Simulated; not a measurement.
Timings for C6H4Si: LDA, CCSD(T) and more

C6H4Si (SMILES C#C[SiH](C#C)C#C) has 11 atoms, and is taken here as neutral and with spin multiplicity 1. A run at the CCSD(T)/def2-TZVPP level (284 basis functions) took 3.4 min, on 4 threads of an Arm Neoverse V2. Every run below took under five minutes.

Neighbour distances: Si–C 1.82 Å, C–C 1.21 Å, Si–H 1.48 Å, C–H 1.07 Å. Single points, computed with an electronic-structure code. Each one ran with 4 threads of an Arm Neoverse V2.

Method        Basis                       Energy (hartree)  Correlation energy (hartree)  HOMO–LUMO gap (eV)  Dipole (D)  Wall time  Notes
LDA           def2-TZVPP (284 functions)  −517.13662        –                             5.39                –           1.2 s
BLYP-D4       def2-TZVPP (284 functions)  −520.39955        –                             5.39                –           2.2 s
B97M-V        def2-TZVPP (284 functions)  −520.39048        –                             5.85                –           8.5 s
r²SCAN-D4     def2-TZVPP (284 functions)  −520.28582        –                             5.85                0.65        4.6 s      also forces
CAM-B3LYP-D4  def2-TZVPP (284 functions)  −520.33654        –                             9.99                –           3.3 s
HSE06-D4      def2-TZVPP (284 functions)  −520.02294        –                             6.74                –           3.5 s
PBE0-D4       def2-TZVPP (284 functions)  −520.04305        –                             7.52                –           3.0 s
B2PLYP        def2-TZVPP (284 functions)  −520.14399        –                             –                   –           6.0 s      11 frozen orbitals
MP2           def2-QZVPP (532 functions)  −519.49967        −1.06814                      –                   –           23 s       11 frozen orbitals
RPA@PBE       def2-TZVPP (284 functions)  −519.95840        −1.61121                      –                   –           5.5 s      11 frozen orbitals
CCSD(T)       def2-TZVPP (284 functions)  −519.50184        −1.08823                      –                   –           3.4 min    11 frozen orbitals

With matching settings and hardware, B2PLYP/def2-TZVPP took about 4.8 times as long as LDA/def2-TZVPP, RPA@PBE/def2-TZVPP about 4.4 times and CCSD(T)/def2-TZVPP about 160 times. No ratio to LDA/def2-TZVPP is drawn for r²SCAN-D4/def2-TZVPP or MP2/def2-QZVPP, since the runs differ in settings.

The CCSD(T)/def2-TZVPP run was launched with:
    dft run in.yaml --threads 4 --pin off --events-out ev --progress --plain --max-ram 10444MiB

Times are wall-clock times, each measured once on a host shared with other jobs, which makes it rough. The times of the program are those of a development build of December 2026. Unless noted, its times include a search for a lower state from other starts. Results belong to these settings; their convergence is not shown here.
